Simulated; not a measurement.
CH10NSi at 11 levels of theory: results, times and hardware

CH10NSi (SMILES C[SiH3].[NH4+]) has 13 atoms, and is taken here with a charge of +1 and with spin multiplicity 1. A run at the CCSD(T)/def2-TZVPPD level (292 basis functions) finished in 9.2 min, on 4 threads of an Arm Neoverse V2.

Neighbour distances: Si–C 1.85 Å, Si–H 1.48 to 1.52 Å, N–H 1.02 to 1.05 Å, C–H 1.09 Å. No bond of normal length joins NH4 and CH6Si, which come within 1.58 Å. Single points, computed with an electronic-structure code. Each run used 4 threads of an Arm Neoverse V2.

Method     Basis                        Energy (hartree)  Correlation energy (hartree)  HOMO–LUMO gap (eV)  Wall time  Notes
PBE-D4     def2-TZVPPD (292 functions)  −387.88021        –                             –                   2.0 s
revPBE-D4  def2-TZVPPD (292 functions)  −388.09511        –                             –                   2.0 s
B97M-V     def2-TZVPPD (292 functions)  −388.08481        –                             –                   9.0 s
r²SCAN-D4  def2-TZVPPD (292 functions)  −388.08008        –                             –                   3.8 s
HF         STO-3G (29 functions)        −382.37832        –                             –                   0.10 s
B3LYP-D4   def2-TZVPPD (292 functions)  −388.21201        –                             –                   2.7 s
PBE0-D4    def2-TZVPPD (292 functions)  −387.92878        –                             7.82                2.5 s
ωB97M-V    def2-TZVPPD (292 functions)  −388.06926        –                             –                   8.0 s
B2PLYP     def2-TZVPPD (292 functions)  −387.95436        –                             –                   5.5 s      7 frozen orbitals
MP2        def2-QZVPPD (532 functions)  −387.49874        −0.58899                      –                   22 s       7 frozen orbitals
CCSD(T)    def2-TZVPPD (292 functions)  −387.52301        −0.62698                      –                   9.2 min    7 frozen orbitals

On like hardware and at like settings, ωB97M-V/def2-TZVPPD took about 4.0 times as long as PBE-D4/def2-TZVPPD, B2PLYP/def2-TZVPPD about 2.8 times and CCSD(T)/def2-TZVPPD about 280 times. No ratio to PBE-D4/def2-TZVPPD is drawn for MP2/def2-QZVPPD, since the runs differ in settings.

The CCSD(T)/def2-TZVPPD run was launched with:
    dft run in.yaml --threads 4 --pin off --events-out ev --progress --plain --max-ram 9574MiB

Times are wall-clock times, each measured once on a host shared with other jobs, which makes it rough. The program was a development build of December 2026, and later builds may differ in speed. Unless noted, its times include a search for a lower state from other starts. Results belong to these settings; their convergence is not shown here.
